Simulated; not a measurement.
The cost of calculations on In2Se

The system is a crystal of composition In2Se. A run at the r²SCAN level (6 atoms, 8×8×8 k mesh) finished in 51 s, on 1 thread of an Arm Neoverse V2. Every run below took under a minute.

Starting cell: 6 atoms, space group I4_1/amd, edges of 6.039 Å, angles of 119.8°, 119.8° and 90.3°, 26.03 Å³ per atom. Relaxation of cell and atoms, computed with an electronic-structure code. Settings: plane waves to 420 eV with PAW; a 3×3×3 k mesh; no spin polarisation. PBE took 30 s on 1 thread of an Arm Neoverse V2. Result: relaxed volume 26.35 Å³/atom, no gap.

Another cell: 6 atoms, space group I4_1/amd, edges of 6.190 Å, angles of 123.3°, 123.3° and 84.4°, 26.43 Å³ per atom. Single point with forces and stress, run with an electronic-structure code. Settings: plane waves to 500 eV with PAW; an 8×8×8 k mesh; no spin polarisation. r²SCAN took 51 s on 1 thread of an Arm Neoverse V2. Result: no gap, pressure −1.7 GPa, largest force 0.022 eV/Å.

The r²SCAN run was launched with:
    dft run input.yaml --threads 1 --pin off --max-ram 2560MiB --backend cpu --events-out ev --progress --plain --runs-dir out

Times are wall-clock times, each measured once on a shared host, where other jobs can slow it. The program was a development build of December 2026, and later builds may differ in speed. The 3×3×3 mesh is coarse, and a denser one would cost more. The results hold for the settings shown, and need not be converged.
